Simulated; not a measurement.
# In2H2O4: results and run times by method

In2H2O4 has 8 atoms, and is taken here as neutral and with spin multiplicity 1. A run at the CCSD(T)/def2-SVP level (118 basis functions) finished in 15 s, on 4 threads of an Intel Xeon Platinum 8259CL (Cascade Lake), building on an earlier run. Every run below took under a minute.

Neighbour distances: In–O 2.33 to 2.49 Å, O–O 1.47 to 1.49 Å, O–H 0.97 to 0.98 Å. Single points, run with an electronic-structure code. Settings: no search from other starts. Each one ran with 4 threads of an Intel Xeon Platinum 8259CL (Cascade Lake).

| Method | Basis | Energy (hartree) | Correlation energy (hartree) | HOMO–LUMO gap (eV) | Dipole (D) | Wall time | Notes |
| --- | --- | --- | --- | --- | --- | --- | --- |
| PBE-D4 | def2-TZVP (236 functions) | −682.15079 | – | 2.79 | 2.71 | 3.0 s | core potential; started from an earlier run; also forces |
| r²SCAN-D4 | def2-TZVP (236 functions) | −682.42682 | – | 3.30 | – | 4.1 s | core potential; started from an earlier run |
| HF | STO-3G (76 functions) | −11662.17219 | – | 10.21 | – | 1.1 s |  |
| LC-ωPBE | def2-TZVP (236 functions) | −682.27058 | – | 8.95 | – | 3.8 s | core potential; started from an earlier run |
| PBE0-D4 | def2-TZVP (236 functions) | −682.10646 | – | 4.75 | – | 4.7 s | core potential; started from an earlier run |
| ωB97M-V | def2-TZVP (236 functions) | −682.24069 | – | 8.27 | – | 11 s | core potential; started from an earlier run |
| MP2 | def2-TZVP (236 functions) | −680.56633 | −1.52388 | – | – | 5.5 s | 12 frozen orbitals; core potential; started from an earlier run |
| CCSD(T) | def2-SVP (118 functions) | −679.63595 | −0.97264 | – | – | 15 s | 12 frozen orbitals; core potential; started from an earlier run |

No ratio to PBE-D4/def2-TZVP is drawn for the higher levels, since the runs differ in settings.

The CCSD(T)/def2-SVP run was launched with `dft run in.yaml --threads 4 --pin off --events-out ev --progress --plain --max-ram 4787MiB`.

Each time is the wall time of a single run on a shared host, where other jobs can slow it. The times of the program are those of a development build of December 2026. Results belong to these settings; their convergence is not shown here.
